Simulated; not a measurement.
# What PBE and r²SCAN cost for Ba3Y

The system is a crystal of composition Ba3Y. A run at the r²SCAN level (4 atoms, 4×4×4 k mesh) needed 8.5 s, on 1 thread of an Arm Neoverse V2. Every run below took under five minutes.

Cell: 4 atoms, space group Pm-3m, edges of 5.904 Å, angles of 90°, 51.46 Å³ per atom. Single points with forces and stress, run with an electronic-structure code. Settings: a 4×4×4 k mesh; no spin polarisation.

| Method | Basis | Gap (eV) | Pressure (GPa) | Wall time | Hardware |
| --- | --- | --- | --- | --- | --- |
| PBE | PAW, 420 eV | none | 0.1 | 5.4 s | 1 thread, Intel Xeon Platinum 8259CL (Cascade Lake) |
| r²SCAN | PAW, 500 eV | none | 0.5 | 8.5 s | 1 thread, Arm Neoverse V2 |

No cost ratio is given, since the runs differ in hardware and settings.

The starting cell is the same as above. Relaxation of cell and atoms, run with an electronic-structure code. Settings: plane waves to 500 eV with PAW; an 8×8×8 k mesh; no spin polarisation. r²SCAN took 80 s on 1 thread of an Arm Neoverse V2. Result: relaxed volume 53.32 Å³/atom, no gap.

The r²SCAN (single point) run was launched with `dft run input.yaml --threads 1 --pin off --max-ram 3072MiB --backend cpu --events-out ev --progress --plain --runs-dir out`.

Times are wall-clock times, each measured once on a host shared with other jobs, which makes it rough. The times of the program are those of a development build of December 2026. Results belong to these settings; their convergence is not shown here.
